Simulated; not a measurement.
# C5H6O2S: results and run times by method

C5H6O2S (SMILES CC(=S)C=CC(=O)O) has 14 atoms, and is taken here as neutral and with spin multiplicity 1. A run at the CCSD(T)/def2-SVP level (146 basis functions) finished in 34 s, on 4 threads of an Arm Neoverse V2. Every run below took under a minute.

Neighbour distances include: C–S 1.65 Å, C–O 1.21 to 1.35 Å, C–C 1.35 to 1.50 Å, O–H 0.97 Å. Single points, computed with an electronic-structure code. Each run used 4 threads of an Arm Neoverse V2.

| Method | Basis | Energy (hartree) | Correlation energy (hartree) | Wall time | Notes |
| --- | --- | --- | --- | --- | --- |
| MP2 | def2-TZVPP (343 functions) | −741.65851 | −1.43501 | 12 s | 12 frozen orbitals |
| CCSD(T) | def2-SVP (146 functions) | −740.94012 | −1.25123 | 34 s | 12 frozen orbitals |

No cost ratio is given, since the runs differ in settings.

Another geometry was used too. Neighbour distances include: C–S 1.64 Å, C–O 1.21 to 1.34 Å, C–C 1.34 to 1.49 Å, O–H 0.97 Å. Single point, computed with an electronic-structure code. Settings: def2-SVP (146 functions); no search from other starts. r²SCAN-D4 took 1.6 s on 4 threads of an Arm Neoverse V2. Result: energy −742.17375 hartree.

The CCSD(T)/def2-SVP run was launched with `dft run input.yaml --threads 4 --pin off --max-ram 7830MiB --events-out events.jsonl --progress --plain --runs-dir runs`.

Each time is the wall time of a single run on a host shared with other jobs, which makes it rough. The program was a development build of December 2026, and later builds may differ in speed. Unless noted, its times include a search for a lower state from other starts. Results belong to these settings; their convergence is not shown here.
